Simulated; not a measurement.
# What PBE and PBE0 cost for Cs5

Cs5 has 5 atoms, and is taken here with a charge of −1 and with spin multiplicity 1. A run at the PBE0/def2-TZVPD level (160 basis functions) needed 8.0 s, on 4 threads of an Arm Neoverse V1, building on an earlier run. Every run below took under a minute.

Neighbour distances: Cs–Cs 5.06 to 5.73 Å. Single points, run with an electronic-structure code. Settings: def2-TZVPD (160 functions); no search from other starts; core potential; started from an earlier run. Each run used 4 threads of an Arm Neoverse V1.
- PBE: 7.0 s; energy −100.82315 hartree
- r²SCAN: 13 s; energy −100.81425 hartree, HOMO–LUMO gap 0.04 eV
- PBE0: 8.0 s; energy −100.77874 hartree, HOMO–LUMO gap 0.53 eV

No ratio to PBE is drawn for r²SCAN or PBE0, because of a start from an earlier run. The highest filled level lies above zero in at least one run, where the extra charge is then held only by the finite basis.

The PBE0 run was launched with `dft run in.yaml --threads 4 --pin off --events-out ev --progress --plain --max-ram 3916MiB`.

Times are wall-clock times, each measured once on a shared host, where other jobs can slow it. The program was a development build of December 2026, and later builds may differ in speed. Results belong to these settings; their convergence is not shown here.
